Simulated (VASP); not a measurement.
# How long does r²SCAN take for TcAl3?

The system is a crystal of composition TcAl3. A run at the r²SCAN level (4 atoms, 10×10×10 k mesh) took 4.8 min in VASP, with 1 MPI rank on an AMD EPYC 7R13 (Zen 3). Every run below took under ten minutes.

Cell: 4 atoms, space group I4/mmm, edges of 3.814, 3.814 and 4.797 Å, angles of 113.4°, 113.4° and 90°, 14.43 Å³ per atom. Single points with forces and stress, run with VASP 6.6.1. Settings: a 10×10×10 k mesh; no spin polarisation. Each one ran with 1 MPI rank on an AMD EPYC 7R13 (Zen 3).

| Method | Basis | Gap (eV) | Pressure (GPa) | Wall time |
| --- | --- | --- | --- | --- |
| PBE | PAW (Al, Tc_pv), 500 eV | none | 3.1 | 59 s |
| r²SCAN | PAW (Al, Tc_pv), 550 eV | none | −0.1 | 4.8 min |

No ratio is drawn from the two times, since the runs differ in settings. The time of r²SCAN includes a first step with PBE, which took 62 s.

Each step of the r²SCAN run was launched with `mpirun -np 1 vasp_std > vasp.out`.

Each time is the wall time of a single run on a shared host, where other jobs can slow it. Results belong to these settings; their convergence is not shown here.
